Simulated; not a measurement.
# Timings for C6H7Cl3STi: PBE, PBE0 and more

C6H7Cl3STi has 18 atoms, and is taken here as neutral and with spin multiplicity 3, which need not be its ground state. A run at the PBE0-D4/def2-TZVP level (421 basis functions) finished in 5.4 min, on 4 threads of an Arm Neoverse V1. Every run below took under ten minutes.

Neighbour distances include: Ti–Cl 2.22 to 2.24 Å, Ti–C 2.35 to 2.39 Å, C–S 1.75 to 1.82 Å, C–C 1.42 to 1.44 Å. Single points, computed with an electronic-structure code. Settings: def2-TZVP (421 functions); unrestricted; no search from other starts. Each run used 4 threads of an Arm Neoverse V1.
- PBE-D4 (started from an earlier run): 2.2 min; energy −2860.17864 hartree
- r²SCAN-D4 (started from an earlier run): 4.8 min; energy −2861.14272 hartree
- PBE0-D4: 5.4 min; energy −2860.35063 hartree

No ratio to PBE-D4 is drawn for r²SCAN-D4 or PBE0-D4, because of different settings or a start from an earlier run.

The PBE0-D4 run was launched with `dft run in.yaml --threads 4 --pin off --events-out ev --progress --plain --max-ram 6963MiB`.

Times are wall-clock times, each measured once on a host shared with other jobs, which makes it rough. The program was a development build of December 2026, and later builds may differ in speed. Results belong to these settings; their convergence is not shown here.
